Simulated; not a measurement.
# Timings for Li8H8: PBE, CCSD(T) and more

Li8H8 has 16 atoms, and is taken here as neutral and with spin multiplicity 1. A run at the CCSD(T)/def2-TZVP level (160 basis functions) took 35 s, on 4 threads of an Arm Neoverse V2, building on an earlier run.

Neighbour distances: Li–Li 2.44 to 3.13 Å, Li–H 1.74 to 1.91 Å, H–H 0.77 Å. No bond of normal length joins Li8H6 and H2, which come within 2.04 Å. Single points, computed with an electronic-structure code. Settings: def2-TZVP (160 functions); no search from other starts; started from an earlier run. Each one ran with 4 threads of an Arm Neoverse V2.

| Method | Energy (hartree) | Correlation energy (hartree) | HOMO–LUMO gap (eV) | Dipole (D) | Wall time | Notes |
| --- | --- | --- | --- | --- | --- | --- |
| LDA | −63.82019 | – | 1.02 | – | 0.90 s |  |
| PBE-D4 | −64.82302 | – | 1.06 | 0.92 | 1.9 s | also forces |
| r²SCAN-D4 | −64.97637 | – | 1.25 | – | 3.2 s |  |
| CAM-B3LYP-D4 | −64.93768 | – | 3.63 | – | 1.9 s |  |
| PBE0-D4 | −64.86696 | – | 2.10 | – | 1.6 s |  |
| CCSD(T) | −64.82516 | −0.54305 | – | – | 35 s | no frozen orbitals |

No ratio to PBE-D4 is drawn for the higher levels, since the runs differ in settings.

The CCSD(T) run was launched with `dft run in.yaml --threads 4 --pin off --events-out ev --progress --plain --max-ram 3916MiB`.

Each time is the wall time of a single run on a host shared with other jobs, which makes it rough. The times of the program are those of a development build of December 2026. Results belong to these settings; their convergence is not shown here.
